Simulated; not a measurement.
# What r²SCAN and PBE0 cost for C2H8KNSn

C2H8KNSn has 13 atoms, and is taken here as neutral and with spin multiplicity 3, which need not be its ground state. A run at the PBE0/def2-SVPD level (183 basis functions) finished in 23 s, on 2 threads of an Arm Neoverse V2.

Neighbour distances include: K–Sn 3.51 Å, Sn–N 2.27 Å, Sn–C 2.28 Å, K–N 2.60 Å. Single point, run with an electronic-structure code. Settings: def2-SVPD (183 functions); unrestricted; core potential. PBE0 took 23 s on 2 threads of an Arm Neoverse V2. Result: energy −949.43046 hartree.

Another geometry was used too. Neighbour distances include: K–Sn 3.50 Å, Sn–N 2.25 Å, Sn–C 2.27 Å, K–N 2.60 Å. Single point, run with an electronic-structure code. Settings: def2-SVP (132 functions); unrestricted; no search from other starts; core potential. r²SCAN-D4 took 7.5 s on 2 threads of an Arm Neoverse V2. Result: energy −949.71573 hartree.

The PBE0/def2-SVPD run was launched with `dft run input.yaml --threads 2 --pin off --max-ram 4350MiB --events-out events.jsonl --progress --plain --runs-dir runs`.

Times are wall-clock times, each measured once on a shared host, where other jobs can slow it. The times of the program are those of a development build of December 2026. Unless noted, its times include a search for a lower state from other starts. Results belong to these settings; their convergence is not shown here.
